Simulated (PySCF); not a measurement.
C5H8ClN at 2 levels of theory: results, times and hardware

C5H8ClN (SMILES CC(C)(C#N)CCl) has 15 atoms, and is taken here as neutral and with spin multiplicity 1. An NMR calculation at the PBE0/pcSseg-1 level (166 basis functions) took 71 s in PySCF, on 1 thread of an Intel Xeon at 2.5 GHz.

Neighbour distances: C–Cl 1.77 Å, C–N 1.15 Å, C–C 1.42 to 1.63 Å, C–H 1.03 to 1.12 Å. TDDFT calculation with polarisability, run with PySCF 2.14.0 (with in-house routines). Settings: def2-SVPD (211 functions); density fitting. CAM-B3LYP (5 singlets and 2 triplets) took 1.7 min on 1 thread of an Intel Xeon at 2.5 GHz. Result: lowest singlet excitation 7.29 eV, HOMO–LUMO gap 11.02 eV.

The geometry is the same as above. NMR calculation with field gradients, run with PySCF 2.14.0 (with in-house routines). Settings: pcSseg-1 (166 functions); density fitting. PBE0 took 71 s on 1 thread of an Intel Xeon at 2.5 GHz. Result: mean C shielding 133.9 ppm, mean H shielding 29.94 ppm, HOMO–LUMO gap 8.75 eV.

Each time is the wall time of a single run on a shared host, where other jobs can slow it. Results belong to these settings; their convergence is not shown here.
